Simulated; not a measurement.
# What PBE and B3LYP cost for MgNH2

MgNH2 has 4 atoms, and is taken here with a charge of −1 and with spin multiplicity 1. A run at the B3LYP-D4/def2-TZVPPD level (106 basis functions) finished in 1.6 s, on 2 threads of an Intel Xeon 6975P-C (Granite Rapids). Every run below took under ten seconds.

Neighbour distances: Mg–N 1.85 Å, H–H 0.75 Å. No bond of normal length joins MgN and H2, which come within 3.69 Å. Single points, computed with an electronic-structure code. Settings: def2-TZVPPD (106 functions). Hardware for each run: 2 threads of an Intel Xeon 6975P-C (Granite Rapids).
- PBE-D4: 0.95 s; energy −255.70374 hartree
- r²SCAN-D4: 1.7 s; energy −255.82019 hartree
- B3LYP-D4: 1.6 s; energy −255.91240 hartree
- PBE0-D4: 1.1 s; energy −255.69612 hartree, HOMO–LUMO gap 1.74 eV
- ωB97M-V: 4.6 s; energy −255.82805 hartree

With matching settings and hardware, ωB97M-V took about 2.7 times as long as r²SCAN-D4. The highest filled level lies above zero in at least one run, where the extra charge is then held only by the finite basis.

The B3LYP-D4 run was launched with `dft run in.yaml --threads 2 --pin off --events-out ev --progress --plain --max-ram 4352MiB`.

Each time is the wall time of a single run on a host shared with other jobs, which makes it rough. The program was a development build of December 2026, and later builds may differ in speed. Unless noted, its times include a search for a lower state from other starts. Results belong to these settings; their convergence is not shown here.
